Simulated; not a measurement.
# Timings for TaMo3: PBE, r²SCAN and more

The system is a crystal of composition TaMo3. A run at the r²SCAN level (4 atoms, 10×10×14 k mesh) finished in 1.7 min, on 1 thread of an Intel Xeon at 2.7 GHz. Every run below took under five minutes.

Cell: 4 atoms, space group P4/mmm, edges of 4.518, 4.518 and 3.196 Å, angles of 90°, 16.31 Å³ per atom. Single points with forces, stress, bands on a path, DOS, Bader charges, populations and fields on a grid, computed with an electronic-structure code. Settings: a 10×10×14 k mesh; no spin polarisation. Each run used 1 thread of an Intel Xeon at 2.7 GHz.
- LDA (plane waves to 420 eV with PAW): 65 s; no gap, pressure −12.4 GPa
- PBE (plane waves to 420 eV with PAW): 69 s; no gap, pressure 0.0 GPa
- r²SCAN (plane waves to 500 eV with PAW): 1.7 min; no gap, pressure −2.8 GPa

No ratio to PBE is drawn for r²SCAN, since the runs differ in settings.

The r²SCAN run was launched with `dft run input.yaml --threads 1 --pin off --max-ram 2560MiB --backend cpu --events-out ev --progress --plain --runs-dir out`.

Times are wall-clock times, each measured once on a host shared with other jobs, which makes it rough. The program was a development build of December 2026, and later builds may differ in speed. The results hold for the settings shown, and need not be converged.
